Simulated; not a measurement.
# Zn3H12S3: results and run times by method

Zn3H12S3 has 18 atoms, and is taken here as neutral and with spin multiplicity 3, which need not be its ground state. A run at the PBE0-D4/def2-SVP level (207 basis functions) needed 20 s, on 4 threads of an Arm Neoverse V2. Every run below took under a minute.

Neighbour distances: Zn–H 1.56 to 1.57 Å, S–H 1.36 Å. No bond of normal length joins its 6 pieces, which come within 2.87 Å. Single points, run with an electronic-structure code. Settings: def2-SVP (207 functions); unrestricted; no search from other starts. Hardware for each run: 4 threads of an Arm Neoverse V2.

| Method | Energy (hartree) | Wall time | Notes |
| --- | --- | --- | --- |
| PBE-D4 | −6537.17045 | 23 s | started from an earlier run |
| PBE0-D4 | −6537.34291 | 20 s |  |

No cost ratio is given, since the runs differ in settings.

The PBE0-D4 run was launched with `dft run in.yaml --threads 4 --pin off --events-out ev --progress --plain --max-ram 4787MiB`.

Times are wall-clock times, each measured once on a host shared with other jobs, which makes it rough. The program was a development build of December 2026, and later builds may differ in speed. The results hold for the settings shown, and need not be converged.
